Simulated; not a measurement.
Timings for C3H7FO4S: HF and r²SCAN

C3H7FO4S (SMILES COC(F)S(=O)(=O)OC) has 16 atoms, and is taken here as neutral and with spin multiplicity 1. A run at the r²SCAN-D4/def2-SVP level (165 basis functions) finished in 2.7 s, on 4 threads of an Arm Neoverse V1. Every run below took under ten seconds.

Neighbour distances include: S–O 1.42 to 1.59 Å, C–S 1.87 Å, C–F 1.35 Å, C–O 1.36 to 1.42 Å. Single points, computed with an electronic-structure code. Hardware for each run: 4 threads of an Arm Neoverse V1.

Method     Basis                     Energy (hartree)  Wall time  Notes
r²SCAN-D4  def2-SVP (165 functions)  −916.55910        2.7 s      no search from other starts
HF         STO-3G (56 functions)     −902.43856        0.30 s

No cost ratio is given, since the runs differ in settings.

The r²SCAN-D4/def2-SVP run was launched with:
    dft run input.yaml --threads 4 --pin off --max-ram 7830MiB --events-out events.jsonl --progress --plain --runs-dir runs

Each time is the wall time of a single run on a shared host, where other jobs can slow it. The times of the program are those of a development build of December 2026. Unless noted, its times include a search for a lower state from other starts. The results hold for the settings shown, and need not be converged.
